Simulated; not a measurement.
Si10F2 at 4 levels of theory: results, times and hardware

The system is a slab of composition Si10F2. A run at the HSE06 level (12 atoms, 6×6×1 k mesh) finished in 5.6 min, on 2 threads of an Arm Neoverse N1. Every run below took under ten minutes.

Starting cell: 12 atoms, edges of 3.840, 3.840 and 30.566 Å, angles of 90°, 90° and 60°. Relaxations of the atoms, run with an electronic-structure code. Further output: fields on a grid. Settings: an 8×8×1 k mesh; no spin polarisation.

Method  Basis        Gap (eV)  Wall time  Hardware
LDA     PAW, 420 eV  0.62      25 s       4 threads, Intel Xeon at 2.5 GHz (Skylake/Cascade Lake)
PBE     PAW, 420 eV  0.79      13 s       4 threads, Intel Xeon Platinum 8488C (Sapphire Rapids)
r²SCAN  PAW, 500 eV  0.97      68 s       4 threads, Intel Xeon at 2.5 GHz (Skylake/Cascade Lake)

No ratio to PBE is drawn for r²SCAN, since the runs differ in hardware and settings.

Another structure of this composition: 12 atoms, edges of 3.868, 3.868 and 30.642 Å, angles of 90°, 90° and 120°. Single points with fields on a grid, computed with an electronic-structure code. Settings: plane waves to 420 eV with PAW; no spin polarisation. Each one ran with 2 threads of an Arm Neoverse N1.

Method  k mesh   Gap (eV)  Wall time  Notes
PBE     12×12×1  0.79      35 s       also forces
HSE06   6×6×1    1.40      5.6 min

No cost ratio is given, since the runs differ in settings.

The HSE06 run was launched with:
    dft run input.yaml --threads 2 --pin off --max-ram 5120MiB --backend cpu --events-out ev --progress --plain --runs-dir out

Each time is the wall time of a single run on a shared host, where other jobs can slow it. The program was a development build of December 2026, and later builds may differ in speed. Gaps lie between the cell's highest filled and lowest empty level on the k mesh. Results belong to these settings; their convergence is not shown here.
